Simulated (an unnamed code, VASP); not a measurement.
# Timings for Ca6O6: HSE06

The system is a slab of composition Ca6O6. A run at the HSE06 level (12 atoms, 4×4×1 k mesh) finished in 71 s in the unnamed code, on 7 threads of an Arm Neoverse V2.

Starting cell: 12 atoms, edges of 3.389, 3.389 and 25.983 Å, angles of 90°. Relaxation of the atoms, run with VASP 6.6.1. Settings: plane waves to 520 eV with PAW (Ca_sv, O); a 9×9×1 k mesh; no spin polarisation; r²SCAN+rVV10 with 4 MPI ranks on an Intel Xeon 6975P-C (Granite Rapids). Result: gap 3.34 eV.

Another structure of this composition: 12 atoms, edges of 3.371, 3.371 and 24.919 Å, angles of 90°. Single point with forces, populations and analysis of states, computed with the unnamed code. Settings: plane waves to 420 eV with PAW; a 4×4×1 k mesh; no spin polarisation. HSE06 took 71 s on 7 threads of an Arm Neoverse V2. Result: gap 4.03 eV, largest force 0.137 eV/Å.

The r²SCAN+rVV10 run was launched with `mpirun -np 4 vasp_std > vasp.out`.

Times are wall-clock times, each measured once on a shared host, where other jobs can slow it. The times of the unnamed code are those of a development build of December 2026. Gaps lie between the cell's highest filled and lowest empty level on the k mesh. Results belong to these settings; their convergence is not shown here.
